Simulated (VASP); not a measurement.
# Mn3GaC at 3 levels of theory: results, times and hardware

The system is a crystal of composition Mn3GaC. A relaxation of cell and atoms at the r²SCAN+rVV10 level (5 atoms, 9×9×9 k mesh) took 11 min in VASP, with 4 MPI ranks on an AMD EPYC 7R13 (Zen 3).

Starting cell: 5 atoms, space group Pm-3m, edges of 3.896 Å, angles of 90°, 11.83 Å³ per atom. Relaxations of cell and atoms, computed with VASP 6.6.1. Further output: populations. Settings: plane waves to 600 eV with PAW (C, Ga_d, Mn_pv); spin-polarised.
- LDA (8×8×8 mesh): 6.3 min with 1 MPI rank on an Intel Xeon; relaxed volume 10.34 Å³/atom, no gap, net moment 3.45 μB
- PBEsol (8×8×8 mesh): 10 min with 1 MPI rank on an AMD EPYC (Zen 5); relaxed volume 10.64 Å³/atom, no gap, net moment 3.84 μB
- r²SCAN+rVV10 (9×9×9 mesh): 11 min with 4 MPI ranks on an AMD EPYC 7R13 (Zen 3); relaxed volume 12.41 Å³/atom, no gap, net moment 9.58 μB

No ratio to LDA is drawn for r²SCAN+rVV10, since the runs differ in hardware and settings. The time of r²SCAN+rVV10 includes a first step with PBE, which took 26 s.

Each step of the r²SCAN+rVV10 run was launched with `mpirun -np 4 vasp_std > vasp.out`.

Times are wall-clock times, each measured once on a shared host, where other jobs can slow it. The results hold for the settings shown, and need not be converged.
